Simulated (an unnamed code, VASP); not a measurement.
The cost of calculations on GaSb3

The system is a crystal of composition GaSb3. A relaxation of cell and atoms at the HSE06 level (4 atoms, 4×4×4 k mesh) took 96 s in the unnamed code, on one NVIDIA H100 GPU and 2 threads of an AMD EPYC 7R13 (Zen 3).

Starting cell: 4 atoms, space group Fm-3m, edges of 5.276 Å, angles of 60°, 25.96 Å³ per atom. Relaxations of cell and atoms, run with the unnamed code. Settings: no spin polarisation.

Method  Basis        k mesh  Relaxed volume (Å³/atom)  Gap (eV)  Wall time  Hardware                                            Notes
PBE     PAW, 420 eV  6×6×6   25.67                     none      6.8 s      2 threads, Arm Neoverse V2
r²SCAN  PAW, 500 eV  6×6×6   25.21                     none      18 s       2 threads, Arm Neoverse V2                          also fields on a grid
HSE06   PAW, 420 eV  4×4×4   23.92                     none      96 s       1 × NVIDIA H100 + 2 threads, AMD EPYC 7R13 (Zen 3)
PBE0    PAW, 420 eV  4×4×4   23.86                     none      2.3 min    1 × NVIDIA H100 + 2 threads, AMD EPYC 7R13 (Zen 3)

No ratio to PBE is drawn for r²SCAN, HSE06 or PBE0, since the runs differ in hardware or settings.

The cell is the same as at the start above. Single points with fields on a grid, computed with VASP 6.6.1. Settings: plane waves to 520 eV with PAW (Ga_d, Sb); a 4×4×4 k mesh; no spin polarisation.

Method  Gap (eV)  Pressure (GPa)
PBE     none      −2.5
r²SCAN  none      −3.0
HSE06   none      −5.3

Each step of the HSE06 (VASP) run was launched with:
    mpirun -np 1 vasp_std > vasp.out

Each time is the wall time of a single run on a host shared with other jobs, which makes it rough. Other jobs may have used the GPU too. The unnamed code was a development build of December 2026, and later builds may differ in speed. Results belong to these settings; their convergence is not shown here.
